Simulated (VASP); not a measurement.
LiCoC2: results and run times by method

The system is a crystal of composition LiCoC2. A run at the r²SCAN+U level (4 atoms, 7×7×7 k mesh) took 53 s in VASP, with 1 MPI rank on an Intel Xeon 6975P-C (Granite Rapids).

Cell: 4 atoms, space group R-3m, edges of 2.829, 2.829 and 4.981 Å, angles of 106.5°, 106.5° and 60°, 8.15 Å³ per atom. Single points with forces and stress, run with VASP 6.6.1. Settings: plane waves to 520 eV with PAW (C, Co, Li_sv); a 7×7×7 k mesh; no spin polarisation. Each one ran with 1 MPI rank on an Intel Xeon 6975P-C (Granite Rapids).

Method    Gap (eV)  Largest force (eV/Å)  Wall time  Notes
PBE       none      0.654                 14 s
PBEsol    none      0.911                 14 s
r²SCAN+U  none      1.354                 53 s       U = 8 eV on Co

No ratio to PBE is drawn for r²SCAN+U, since the runs differ in settings. The forces show that the atoms are well away from equilibrium. The time of r²SCAN+U includes a first step with PBE, which took 12 s.

Each step of the r²SCAN+U run was launched with:
    mpirun -np 1 vasp_std > vasp.out

Each time is the wall time of a single run on a shared host, where other jobs can slow it. Results belong to these settings; their convergence is not shown here.
